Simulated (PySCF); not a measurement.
# The cost of calculations on CBrF

CBrF (SMILES F[C]Br) has 3 atoms, and is taken here as neutral and with spin multiplicity 1. A run at the CCSDT(Q)/STO-3G level (28 basis functions) needed 11 s in PySCF, on 1 thread of an Arm Neoverse V1.

Neighbour distances: C–Br 1.81 Å, C–F 1.32 Å. Single points, computed with PySCF 2.14.0. Settings: STO-3G (28 functions). Hardware for each run: 1 thread of an Arm Neoverse V1.

| Method | Energy (hartree) | Correlation energy (hartree) | HOMO–LUMO gap (eV) | Dipole (D) | Wall time | Notes |
| --- | --- | --- | --- | --- | --- | --- |
| PBE | −2681.33420 | – | 1.23 | 1.61 | 3.3 s |  |
| SVWN5 | −2677.14869 | – | 1.03 | 1.64 | 2.0 s |  |
| r²SCAN | −2681.96057 | – | 1.78 | 1.54 | 4.8 s |  |
| B3LYP | −2681.88663 | – | 3.49 | 1.52 | 3.6 s |  |
| M06-2X | −2681.93994 | – | 6.57 | 1.43 | 4.5 s |  |
| PBE0 | −2681.56971 | – | 4.00 | 1.50 | 3.3 s |  |
| B2PLYP | −2681.41696 | – | – | – | 3.6 s | 11 frozen orbitals |
| MP2 | −2680.05977 | −0.07825 | – | – | 0.91 s | 11 frozen orbitals |
| CISD | −2680.07772 | −0.09619 | – | – | 0.87 s | 11 frozen orbitals |
| CCSD(T) | −2680.08661 | −0.10508 | – | – | 1.0 s | 11 frozen orbitals |
| CCSDT | −2680.08773 | −0.10620 | – | – | 3.9 s | 11 frozen orbitals |
| CCSDT(Q) | −2680.08802 | −0.10649 | – | – | 11 s | 11 frozen orbitals |

At the same numerical settings on the same kind of machine, PBE0 took about as long as PBE, B2PLYP about 1.1 times as long and CCSDT(Q) about 3.3 times as long. No ratio to PBE is drawn for MP2, CISD or CCSD(T), because of a very short run. CCSDT(Q) lies 1.41 millihartree below CCSD(T).

The CCSDT(Q) run was launched with `OMP_NUM_THREADS=1 python calc.py`.

Each time is the wall time of a single run on a shared host, where other jobs can slow it. The results hold for the settings shown, and need not be converged.
